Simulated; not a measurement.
# What HF and r²SCAN cost for CH3FOZn

CH3FOZn has 7 atoms, and is taken here as neutral and with spin multiplicity 1. A run at the r²SCAN-D4/def2-SVP level (88 basis functions) took 1.7 s, on 2 threads of an Arm Neoverse V2. Every run below took under ten seconds.

Neighbour distances include: Zn–F 2.12 Å, Zn–O 1.78 Å, Zn–C 2.41 Å, C–F 1.52 Å. Single points, run with an electronic-structure code. Each one ran with 2 threads of an Arm Neoverse V2.
- r²SCAN-D4 (def2-SVP, 88 functions; no search from other starts): 1.7 s; energy −1993.82975 hartree
- HF (STO-3G, 36 functions): 0.30 s; energy −1968.21172 hartree

No cost ratio is given, since the runs differ in settings.

The r²SCAN-D4/def2-SVP run was launched with `dft run input.yaml --threads 2 --pin off --max-ram 4350MiB --events-out events.jsonl --progress --plain --runs-dir runs`.

Each time is the wall time of a single run on a host shared with other jobs, which makes it rough. The program was a development build of December 2026, and later builds may differ in speed. Unless noted, its times include a search for a lower state from other starts. Results belong to these settings; their convergence is not shown here.
